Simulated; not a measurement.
# The cost of calculations on MgSiH2OCl

MgSiH2OCl has 6 atoms, and is taken here with a charge of +1 and with spin multiplicity 1. A run at the CCSD(T)/def2-TZVPP level (175 basis functions) needed 56 s, on 2 threads of an Intel Xeon Platinum 8259CL (Cascade Lake). Every run below took under a minute.

Neighbour distances include: Mg–Cl 2.45 Å, Si–O 1.63 Å, Mg–O 1.78 Å, Cl–H 1.30 Å. Single points, computed with an electronic-structure code. Settings: def2-TZVPP (175 functions). Each one ran with 2 threads of an Intel Xeon Platinum 8259CL (Cascade Lake).

| Method | Energy (hartree) | Correlation energy (hartree) | HOMO–LUMO gap (eV) | Wall time | Notes |
| --- | --- | --- | --- | --- | --- |
| PBE-D4 | −1025.49596 | – | – | 4.9 s |  |
| r²SCAN-D4 | −1025.90864 | – | – | 7.0 s |  |
| B3LYP-D4 | −1026.09626 | – | – | 3.4 s |  |
| PBE0-D4 | −1025.56838 | – | 1.74 | 5.0 s |  |
| ωB97M-V | −1025.95530 | – | – | 12 s |  |
| CCSD(T) | −1024.71022 | −0.78377 | – | 56 s | 12 frozen orbitals |

On like hardware and at like settings, r²SCAN-D4 took about 1.4 times as long as PBE-D4, ωB97M-V about 2.4 times and CCSD(T) about 12 times.

The CCSD(T) run was launched with `dft run in.yaml --threads 2 --pin off --events-out ev --progress --plain --max-ram 4352MiB`.

Each time is the wall time of a single run on a host shared with other jobs, which makes it rough. The times of the program are those of a development build of December 2026. Unless noted, its times include a search for a lower state from other starts. The results hold for the settings shown, and need not be converged.
